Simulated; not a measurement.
How long does PBE0 take for Ga2Si4P2H16?

Ga2Si4P2H16 has 24 atoms, and is taken here as neutral and with spin multiplicity 3, which need not be its ground state. A run at the PBE0-D4/def2-SVP level (252 basis functions) took 51 s, on 4 threads of an Arm Neoverse V2. Every run below took under five minutes.

Neighbour distances: Ga–P 2.44 Å, Si–P 2.25 Å, Ga–H 1.56 Å, Si–H 1.49 Å. Single points, computed with an electronic-structure code. Settings: def2-SVP (252 functions); unrestricted; no search from other starts. Each one ran with 4 threads of an Arm Neoverse V2.

Method     Energy (hartree)  Wall time  Notes
PBE-D4     −5697.31650       29 s       started from an earlier run
r²SCAN-D4  −5698.66068       75 s       started from an earlier run
PBE0-D4    −5697.57935       51 s

No ratio to PBE-D4 is drawn for r²SCAN-D4 or PBE0-D4, because of different settings or a start from an earlier run.

The PBE0-D4 run was launched with:
    dft run in.yaml --threads 4 --pin off --events-out ev --progress --plain --max-ram 6963MiB

Times are wall-clock times, each measured once on a host shared with other jobs, which makes it rough. The times of the program are those of a development build of December 2026. The results hold for the settings shown, and need not be converged.
